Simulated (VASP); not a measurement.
# How long does r²SCAN take for Ti16C15?

The system is a supercell of composition Ti16C15. A run at the r²SCAN level (31 atoms, 3×3×3 k mesh) needed 58 min in VASP, with 1 MPI rank on an Intel Xeon.

Cell: 31 atoms, edges of 7.504 Å, angles of 109.5°, 10.49 Å³ per atom. Single points with forces, stress and fields on a grid, run with VASP 6.6.1. Settings: a 3×3×3 k mesh; no spin polarisation.

| Method | Basis | Gap (eV) | Pressure (GPa) | Largest force (eV/Å) | Wall time | Hardware |
| --- | --- | --- | --- | --- | --- | --- |
| PBE | PAW (C, Ti_sv), 520 eV | none | 0.4 | 0.021 | 13 min | 1 MPI rank, AMD EPYC (Zen 5) |
| r²SCAN | PAW (C, Ti_sv), 580 eV | none | 0.0 | 0.003 | 58 min | 1 MPI rank, Intel Xeon |

No cost ratio is given, since the runs differ in hardware and settings. The time of r²SCAN includes a first step with PBE, which took 20 min.

Each step of the r²SCAN run was launched with `mpirun -np 1 vasp_std > vasp.out`.

Each time is the wall time of a single run on a host shared with other jobs, which makes it rough. The results hold for the settings shown, and need not be converged.
